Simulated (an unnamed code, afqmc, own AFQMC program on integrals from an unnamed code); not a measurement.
# How long does CCSD(T) take for C2H5S?

C2H5S has 8 atoms, and is taken here with a charge of +1 and with spin multiplicity 1. A run at the CCSD(T)/def2-QZVPP level (334 basis functions) needed 10 s in the unnamed code, on one NVIDIA H100 GPU and 1 thread of an AMD EPYC 7R13 (Zen 3).

Neighbour distances: C–S 1.71 to 1.80 Å, C–H 1.09 to 1.10 Å. The geometry need not be a minimum. Single points, computed with the unnamed code.

| Method | Basis | Energy (hartree) | Correlation energy (hartree) | Wall time | Hardware | Notes |
| --- | --- | --- | --- | --- | --- | --- |
| PBE | def2-TZVP (129 functions) | −476.85087 | – | 2.7 s | 1 thread, AMD EPYC 7R13 (Zen 3) | unrestricted |
| r²SCAN | def2-TZVP (129 functions) | −477.05163 | – | 12 s | 1 thread, AMD EPYC 7R13 (Zen 3) | unrestricted |
| HF | def2-TZVP (129 functions) | −475.91874 | – | 2.0 s | 1 × NVIDIA H100 + 1 thread, AMD EPYC 7R13 (Zen 3) | unrestricted |
| B3LYP | def2-TZVP (129 functions) | −477.15340 | – | 3.7 s | 1 thread, AMD EPYC 7R13 (Zen 3) | unrestricted |
| PBE0 | def2-TZVP (129 functions) | −476.88981 | – | 3.8 s | 1 thread, AMD EPYC 7R13 (Zen 3) | unrestricted |
| ωB97M-V | def2-TZVP (129 functions) | −477.05667 | – | 12 s | 1 thread, AMD EPYC 7R13 (Zen 3) | unrestricted |
| B2PLYP | def2-TZVP (129 functions) | −476.92310 | – | 9.5 s | 1 thread, AMD EPYC 7R13 (Zen 3) | 7 frozen orbitals; unrestricted |
| CCSD(T) | def2-TZVPP (174 functions) | −476.48492 | −0.56837 | 3.3 s | 1 × NVIDIA H100 + 1 thread, AMD EPYC 7R13 (Zen 3) | 7 frozen orbitals |
| CCSD(T) | def2-QZVPP (334 functions) | −476.53090 | −0.59928 | 10 s | 1 × NVIDIA H100 + 1 thread, AMD EPYC 7R13 (Zen 3) | 7 frozen orbitals |

No ratio to PBE/def2-TZVP is drawn for the higher levels, because of different hardware or settings or searches for a lower state. ⟨S²⟩ of the unrestricted determinant reaches 0.41, against 0.00 for a pure spin state.

The geometry is the same as above. Single point, run with afqmc (an in-house AFQMC program). Settings: def2-TZVP (129 functions); unrestricted; 18 correlated electrons; integrals made beforehand. AFQMC/CISD (phaseless, with the CISD trial state; statistical error 0.66 millihartree) result: energy −476.47147 hartree.

The CCSD(T)/def2-QZVPP run was launched with `dft run in.yaml --threads 1 --pin off --events-out ev --progress --plain --max-ram 16896MiB --backend cuda --devices 0, --max-vram 18GiB`.

Times are wall-clock times, each measured once on a shared host, where other jobs can slow it. Other jobs may have used the GPU too. The times of the unnamed code are those of a development build of December 2026. Unless noted, its times include a search for a lower state from other starts. Results belong to these settings; their convergence is not shown here.
